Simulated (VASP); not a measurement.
# Timings for Ba2MoMnO6: LDA, PBE0 and more

The system is a crystal of composition Ba2MoMnO6. A run at the PBE0 level (10 atoms, 2×2×2 k mesh) needed 10 min in VASP, with 1 MPI rank on an Intel Xeon Platinum 8559C (Emerald Rapids).

Cell: 10 atoms, space group Fm-3m, edges of 5.731 Å, angles of 60°, 13.31 Å³ per atom. Single points with forces and stress, computed with VASP 6.6.1. Settings: no spin polarisation.

| Method | Basis | k mesh | Gap (eV) | Pressure (GPa) | Largest force (eV/Å) | Wall time | Hardware |
| --- | --- | --- | --- | --- | --- | --- | --- |
| LDA | PAW (Ba_sv, Mn_pv, Mo_sv, O), 600 eV | 4×4×4 | none | −9.8 | 2.056 | 68 s | 1 MPI rank, Intel Xeon |
| r²SCAN | PAW (Ba_sv, Mn_pv, Mo_sv, O), 660 eV | 7×7×7 | none | −1.8 | 1.879 | 15 min | 1 MPI rank, AMD EPYC (Zen 5) |

No ratio is drawn from the two times, since the runs differ in hardware and settings. The forces show that the atoms are well away from equilibrium. The time of r²SCAN includes a first step with PBE, which took 4.1 min.

Another cell: 10 atoms, space group Fm-3m, edges of 5.786 Å, angles of 60°, 13.70 Å³ per atom. Single point with forces, stress and fields on a grid, computed with VASP 6.6.1. Settings: plane waves to 520 eV with PAW (Ba_sv, Mn_pv, Mo_sv, O); a 2×2×2 k mesh; no spin polarisation. PBE0 (PRECFOCK = Fast) took 10 min with 1 MPI rank on an Intel Xeon Platinum 8559C (Emerald Rapids). Result: no gap, pressure −8.3 GPa, largest force 0.446 eV/Å.

The time of PBE0 includes a first step with PBE, which took 30 s.

Each step of the PBE0 run was launched with `mpirun -np 1 vasp_std > vasp.out`.

Times are wall-clock times, each measured once on a host shared with other jobs, which makes it rough. The 2×2×2 mesh is coarse, and a denser one would cost more. Results belong to these settings; their convergence is not shown here.
